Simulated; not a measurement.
# CH5GeNO: results and run times by method

CH5GeNO (SMILES C=[N][GeH2][OH]) has 9 atoms, and is taken here as neutral and with spin multiplicity 1. A run at the CCSD(T)/def2-TZVPP level (211 basis functions) needed 2.5 min, on 4 threads of an Arm Neoverse N1. Every run below took under five minutes.

Neighbour distances include: Ge–O 1.79 Å, Ge–N 1.86 Å, C–N 1.26 Å, Ge–H 1.53 to 1.54 Å. Single points, computed with an electronic-structure code. Each run used 4 threads of an Arm Neoverse N1.

| Method | Basis | Energy (hartree) | Correlation energy (hartree) | HOMO–LUMO gap (eV) | Dipole (D) | Wall time | Notes |
| --- | --- | --- | --- | --- | --- | --- | --- |
| BLYP-D4 | def2-TZVPP (211 functions) | −2248.18680 | – | 3.92 | – | 2.7 s |  |
| revPBE-D4 | def2-TZVPP (211 functions) | −2247.96853 | – | 3.92 | – | 2.3 s |  |
| B97M-V | def2-TZVPP (211 functions) | −2247.74539 | – | 4.61 | – | 11 s |  |
| r²SCAN-D4 | def2-TZVPP (211 functions) | −2248.06380 | – | 4.38 | 1.44 | 6.5 s | also forces |
| CAM-B3LYP-D4 | def2-TZVPP (211 functions) | −2248.22076 | – | 9.02 | – | 4.2 s |  |
| HSE06-D4 | def2-TZVPP (211 functions) | −2247.70266 | – | 5.61 | – | 3.9 s |  |
| PBE0-D4 | def2-TZVPP (211 functions) | −2247.71097 | – | 6.41 | – | 3.6 s |  |
| B2PLYP | def2-TZVPP (211 functions) | −2247.67119 | – | – | – | 7.0 s | 12 frozen orbitals |
| MP2 | def2-QZVPP (410 functions) | −2246.75451 | −1.16835 | – | – | 26 s | 12 frozen orbitals |
| RPA@PBE | def2-TZVPP (211 functions) | −2246.82984 | −1.35891 | – | – | 6.5 s | 12 frozen orbitals |
| CCSD(T) | def2-TZVPP (211 functions) | −2246.45169 | −0.91589 | – | – | 2.5 min | 12 frozen orbitals |

At the same numerical settings on the same kind of machine, B2PLYP/def2-TZVPP took about 2.6 times as long as BLYP-D4/def2-TZVPP, RPA@PBE/def2-TZVPP about 2.4 times and CCSD(T)/def2-TZVPP about 56 times. No ratio to BLYP-D4/def2-TZVPP is drawn for r²SCAN-D4/def2-TZVPP or MP2/def2-QZVPP, since the runs differ in settings.

The CCSD(T)/def2-TZVPP run was launched with `dft run in.yaml --threads 4 --pin off --events-out ev --progress --plain --max-ram 10444MiB`.

Times are wall-clock times, each measured once on a host shared with other jobs, which makes it rough. The program was a development build of December 2026, and later builds may differ in speed. Unless noted, its times include a search for a lower state from other starts. The results hold for the settings shown, and need not be converged.
